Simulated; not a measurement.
# Hf2FeIr at 2 levels of theory: results, times and hardware

The system is a crystal of composition Hf2FeIr. A relaxation of cell and atoms at the r²SCAN level (4 atoms, 12×12×12 k mesh) took 8.8 min, on 1 thread of an Arm Neoverse V1. Every run below took under ten minutes.

Starting cell: 4 atoms, space group Fm-3m, edges of 4.573 Å, angles of 60°, 16.90 Å³ per atom. Relaxations of cell and atoms, run with an electronic-structure code. Further output: populations. Settings: a 12×12×12 k mesh; spin-polarised. Each one ran with 1 thread of an Arm Neoverse V1.
- PBE (plane waves to 420 eV with PAW): 2.9 min; relaxed volume 16.86 Å³/atom, no gap, net moment 1.00 μB
- r²SCAN (plane waves to 500 eV with PAW): 8.8 min; relaxed volume 16.71 Å³/atom, no gap, net moment 1.02 μB

No cost ratio is given, since the runs differ in settings.

The r²SCAN run was launched with `dft run input.yaml --threads 1 --pin off --max-ram 2560MiB --backend cpu --events-out ev --progress --plain --runs-dir out`.

Each time is the wall time of a single run on a host shared with other jobs, which makes it rough. The program was a development build of December 2026, and later builds may differ in speed. With spin, its times can include a search for a lower state. Some runs may not have reached the lowest state. Results belong to these settings; their convergence is not shown here.
